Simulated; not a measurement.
# How long does CCSD(T) take for SiH4?

SiH4 has 5 atoms, and is taken here with a charge of −1 and with spin multiplicity 4, which need not be its ground state. A run at the CCSD(T)/def2-QZVPPD level (208 basis functions) took 3.0 min, on one NVIDIA H100 GPU and 1 thread of an AMD EPYC 7R13 (Zen 3).

Neighbour distances: Si–H 1.50 Å. Single points, computed with an electronic-structure code. Settings: unrestricted.

| Method | Basis | Energy (hartree) | Correlation energy (hartree) | Wall time | Hardware | Notes |
| --- | --- | --- | --- | --- | --- | --- |
| LDA | aug-cc-pVDZ (63 functions) | −290.35756 | – | 10 s | 1 thread, Arm Neoverse V2 |  |
| PBE | aug-cc-pVDZ (63 functions) | −291.40817 | – | 30 s | 1 thread, Arm Neoverse V2 |  |
| r²SCAN | aug-cc-pVDZ (63 functions) | −291.52936 | – | 50 s | 1 thread, AMD EPYC 7R13 (Zen 3) |  |
| HF | aug-cc-pVDZ (63 functions) | −290.91866 | – | 4.0 s | 1 thread, Arm Neoverse V2 |  |
| B3LYP | aug-cc-pVDZ (63 functions) | −291.58357 | – | 33 s | 1 thread, Arm Neoverse V2 |  |
| BHLYP | aug-cc-pVDZ (63 functions) | −291.53768 | – | 7.0 s | 1 thread, Arm Neoverse V2 |  |
| PBE0 | aug-cc-pVDZ (63 functions) | −291.43044 | – | 22 s | 1 thread, AMD EPYC 7R13 (Zen 3) |  |
| B2PLYP | aug-cc-pVDZ (63 functions) | −291.41007 | – | 9.0 s | 1 thread, Arm Neoverse V2 | 5 frozen orbitals |
| MP2 | def2-mTZVP (34 functions) | −290.90364 | −0.08426 | 3.3 s | 1 thread, Arm Neoverse V2 | 5 frozen orbitals |
| RPA@PBE | aug-cc-pVDZ (63 functions) | −291.20139 | −0.33567 | 41 s | 1 thread, Arm Neoverse V2 | 5 frozen orbitals |
| CCSD(T) | def2-TZVPPD (116 functions) | −291.07724 | −0.18701 | 92 s | 1 × NVIDIA H100 + 1 thread, AMD EPYC 7R13 (Zen 3) | 5 frozen orbitals |
| CCSD(T) | def2-QZVPPD (208 functions) | −291.10980 | −0.18886 | 3.0 min | 1 × NVIDIA H100 + 1 thread, AMD EPYC 7R13 (Zen 3) | 5 frozen orbitals |

No ratio to PBE/aug-cc-pVDZ is drawn for the higher levels, because of different hardware or settings or searches for a lower state. The highest filled level lies above zero in at least one run, where the extra charge is then held only by the finite basis. The T1 diagnostic reaches 0.074, so coupled cluster is less dependable here than usual.

The CCSD(T)/def2-QZVPPD run was launched with `dft run in.yaml --threads 1 --pin off --events-out ev --progress --plain --max-ram 24576MiB --backend cuda --devices 0, --max-vram 18GiB`.

Each time is the wall time of a single run on a host shared with other jobs, which makes it rough. Other jobs may have used the GPU too. The times of the program are those of a development build of December 2026. Unless noted, its times include a search for a lower state from other starts. Results belong to these settings; their convergence is not shown here.
